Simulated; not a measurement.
# The cost of calculations on SiN2H4Br2

SiN2H4Br2 (SMILES NN[SiH](Br)Br) has 9 atoms, and is taken here as neutral and with spin multiplicity 1. A run at the CCSD(T)/def2-SVP level (130 basis functions) took 13 s, on 2 threads of an AMD EPYC 9R45 (Zen 5). Every run below took under a minute.

Neighbour distances include: Si–Br 2.23 Å, Si–N 1.71 Å, N–N 1.40 Å, Si–H 1.48 Å. Single points, computed with an electronic-structure code. Each run used 2 threads of an AMD EPYC 9R45 (Zen 5).
- MP2 (def2-TZVPP, 256 functions; 25 frozen orbitals): 4.5 s; energy −5546.23401 hartree, correlation energy −1.09096 hartree
- CCSD(T) (def2-SVP, 130 functions; 25 frozen orbitals): 13 s; energy −5545.21471 hartree, correlation energy −0.94397 hartree

No cost ratio is given, since the runs differ in settings.

Another geometry was used too. Neighbour distances include: Si–Br 2.21 to 2.23 Å, Si–N 1.71 Å, N–N 1.42 Å, Si–H 1.44 Å. Single point, computed with an electronic-structure code. Settings: def2-SVP (130 functions); no search from other starts. r²SCAN-D4 took 3.6 s on 2 threads of an Arm Neoverse V1. Result: energy −5548.89822 hartree, HOMO–LUMO gap 5.48 eV.

The CCSD(T)/def2-SVP run was launched with `dft run input.yaml --threads 2 --pin off --max-ram 6090MiB --events-out events.jsonl --progress --plain --runs-dir runs`.

Each time is the wall time of a single run on a host shared with other jobs, which makes it rough. The program was a development build of December 2026, and later builds may differ in speed. Unless noted, its times include a search for a lower state from other starts. The results hold for the settings shown, and need not be converged.
